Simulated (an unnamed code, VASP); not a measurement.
# What PBE and B3LYP cost for MnRh

The system is a crystal of composition MnRh. A relaxation of cell and atoms at the B3LYP level (2 atoms, 5×5×5 k mesh) finished in 2.0 min in the unnamed code, on one NVIDIA H100 GPU and 2 threads of an AMD EPYC 7R13 (Zen 3).

Starting cell: 2 atoms, space group Pm-3m, edges of 3.044 Å, angles of 90°, 14.10 Å³ per atom. Relaxations of cell and atoms, run with the unnamed code. Settings: spin-polarised.

| Method | Basis | k mesh | Relaxed volume (Å³/atom) | Gap (eV) | Net moment (μB) | Wall time | Hardware | Notes |
| --- | --- | --- | --- | --- | --- | --- | --- | --- |
| BLYP | PAW, 420 eV | 9×9×9 | 14.63 | none | 4.10 | 26 s | 2 threads, Intel Xeon at 2.5 GHz (Skylake/Cascade Lake) |  |
| PBE | PAW, 420 eV | 9×9×9 | 13.95 | none | 4.08 | 32 s | 2 threads, Intel Xeon at 2.5 GHz (Skylake/Cascade Lake) |  |
| r²SCAN | PAW, 500 eV | 12×12×12 | 13.81 | none | 4.14 | 41 s | 2 threads, Arm Neoverse V1 | also populations |
| B3LYP | PAW, 420 eV | 5×5×5 | 14.54 | none | 4.00 | 2.0 min | 1 × NVIDIA H100 + 2 threads, AMD EPYC 7R13 (Zen 3) |  |
| HSE06 | PAW, 420 eV | 5×5×5 | 14.05 | none | 4.01 | 69 s | 1 × NVIDIA H100 + 2 threads, AMD EPYC 7R13 (Zen 3) |  |
| PBE0 | PAW, 420 eV | 5×5×5 | 14.04 | none | 4.00 | 74 s | 1 × NVIDIA H100 + 2 threads, AMD EPYC 7R13 (Zen 3) | also fields on a grid |

No ratio to PBE is drawn for the higher levels, since the runs differ in hardware and settings.

Another cell: 2 atoms, space group P4/mmm, edges of 2.779, 2.779 and 3.560 Å, angles of 90°, 13.75 Å³ per atom. Single points with forces, stress and populations, computed with VASP 6.6.1. Settings: spin-polarised.

| Method | Basis | k mesh | Gap (eV) | Pressure (GPa) | Net moment (μB) | Notes |
| --- | --- | --- | --- | --- | --- | --- |
| PBE | PAW (Mn_pv, Rh_pv), 520 eV | 6×6×6 | none | 0.4 | 3.47 | also fields on a grid |
| r²SCAN | PAW (Mn_pv, Rh_pv), 550 eV | 6×6×6 | none | 5.1 | 4.11 |  |
| HF | PAW (Mn_pv, Rh_pv), 400 eV | 5×5×4 | none | 38.0 | 3.82 |  |
| HSE06 | PAW (Mn_pv, Rh_pv), 400 eV | 6×6×4 | none | 7.9 | 4.11 | also fields on a grid |

Each step of the HSE06 (VASP) run was launched with `mpirun -np 4 vasp_std > vasp.out`.

Times are wall-clock times, each measured once on a host shared with other jobs, which makes it rough. Other jobs may have used the GPU too. The unnamed code was a development build of December 2026, and later builds may differ in speed. With spin, its times can include a search for a lower state. The 5×5×4 mesh is coarse. Some runs may not have reached the lowest state. Results belong to these settings; their convergence is not shown here.
